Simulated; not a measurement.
# Timings for Mn2SbN3: PBE and r²SCAN

The system is a crystal of composition Mn2SbN3. A run at the r²SCAN level (6 atoms, 12×12×12 k mesh) needed 4.2 min, on 1 thread of an Arm Neoverse V1. Every run below took under five minutes.

Starting cell: 6 atoms, space group I4/mmm, edges of 5.135 Å, angles of 125.6°, 125.6° and 80.6°, 14.39 Å³ per atom. Relaxation of cell and atoms, computed with an electronic-structure code. Further output: populations. Settings: plane waves to 420 eV with PAW; a 4×4×4 k mesh; spin-polarised. PBE took 2.0 min on 1 thread of an Arm Neoverse V1. Result: relaxed volume 11.76 Å³/atom, no gap, net moment 5.94 μB.

Another cell: 6 atoms, space group I4/mmm, edges of 5.605 Å, angles of 140.5°, 140.5° and 57.2°, 11.80 Å³ per atom. Single point with forces, stress and populations, run with an electronic-structure code. Settings: plane waves to 500 eV with PAW; a 12×12×12 k mesh; spin-polarised. r²SCAN took 4.2 min on 1 thread of an Arm Neoverse V1. Result: no gap, pressure −0.4 GPa, largest force 0.111 eV/Å, net moment 6.39 μB.

The r²SCAN run was launched with `dft run input.yaml --threads 1 --pin off --max-ram 2560MiB --backend cpu --events-out ev --progress --plain --runs-dir out`.

Each time is the wall time of a single run on a host shared with other jobs, which makes it rough. The times of the program are those of a development build of December 2026. With spin, its times can include a search for a lower state. The 4×4×4 mesh is coarse, and a denser one would cost more. Some runs may not have reached the lowest state. Results belong to these settings; their convergence is not shown here.
